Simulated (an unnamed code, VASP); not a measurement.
# Ag2CdSnSe4: results and run times by method

The system is a crystal of composition Ag2CdSnSe4.

Cell: 8 atoms, space group I-42m, edges of 7.519 Å, angles of 132.8°, 132.8° and 68.9°, 28.04 Å³ per atom. Single points with forces and stress, computed with the unnamed code. Settings: a 6×6×6 k mesh; no spin polarisation. Each run used 2 threads of an Arm Neoverse V1.
- PBE (plane waves to 420 eV with PAW; also bands on a path): 36 s; no gap, pressure 1.6 GPa, largest force 0.223 eV/Å
- r²SCAN (plane waves to 500 eV with PAW): 55 s; gap 0.17 eV, pressure 0.0 GPa, largest force 0.002 eV/Å

No cost ratio is given, since the runs differ in settings.

Another cell: 8 atoms, space group I-42m, edges of 5.892, 5.892 and 7.108 Å, angles of 65.5°, 65.5° and 90°, 24.99 Å³ per atom. Single points with forces and stress, run with VASP 6.6.1. Settings: no spin polarisation.
- PBE (plane waves to 500 eV with PAW (Ag, Cd, Se, Sn_d); 7×7×6 mesh; symmetry off): no gap, pressure 9.7 GPa, largest force 1.197 eV/Å
- PBE0 (plane waves to 400 eV with PAW (Ag, Cd, Se, Sn_d); 2×2×2 mesh): gap 1.39 eV, pressure 7.5 GPa, largest force 1.623 eV/Å

The forces show that the atoms are well away from equilibrium.

Starting cell: 8 atoms, space group I-42m, edges of 7.401 Å, angles of 132.3°, 132.3° and 69.8°, 27.20 Å³ per atom. Relaxation of cell and atoms, computed with the unnamed code. Settings: plane waves to 500 eV with PAW; a 6×6×6 k mesh; no spin polarisation. r²SCAN+rVV10 took 3.0 min on 4 threads of an Arm Neoverse V1. Result: relaxed volume 27.54 Å³/atom, gap 0.14 eV.

Each step of the PBE0 run was launched with `mpirun -np 1 vasp_std > vasp.out`.

Each time is the wall time of a single run on a shared host, where other jobs can slow it. The times of the unnamed code are those of a development build of December 2026. Gaps are read on the k mesh, which can miss the band edges. Results belong to these settings; their convergence is not shown here.
